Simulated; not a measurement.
# Timings for C2H9GeO: HF and r²SCAN

C2H9GeO (SMILES CC[OH+][GeH3]) has 13 atoms, and is taken here with a charge of +1 and with spin multiplicity 1. A run at the r²SCAN-D4/def2-SVP level (119 basis functions) took 1.1 s, on 2 threads of an Intel Xeon 6975P-C (Granite Rapids). Every run below took under ten seconds.

Neighbour distances include: Ge–O 2.02 Å, C–O 1.46 Å, C–C 1.51 Å, Ge–H 1.49 to 1.50 Å. Single points, computed with an electronic-structure code. Each run used 2 threads of an Intel Xeon 6975P-C (Granite Rapids).

| Method | Basis | Energy (hartree) | HOMO–LUMO gap (eV) | Wall time | Notes |
| --- | --- | --- | --- | --- | --- |
| r²SCAN-D4 | def2-SVP (119 functions) | −2233.10678 | 6.57 | 1.1 s | no search from other starts |
| HF | STO-3G (42 functions) | −2205.51887 | – | 0.18 s |  |

No cost ratio is given, since the runs differ in settings.

The r²SCAN-D4/def2-SVP run was launched with `dft run input.yaml --threads 2 --pin off --max-ram 4350MiB --events-out events.jsonl --progress --plain --runs-dir runs`.

Each time is the wall time of a single run on a host shared with other jobs, which makes it rough. The times of the program are those of a development build of December 2026. Unless noted, its times include a search for a lower state from other starts. The results hold for the settings shown, and need not be converged.
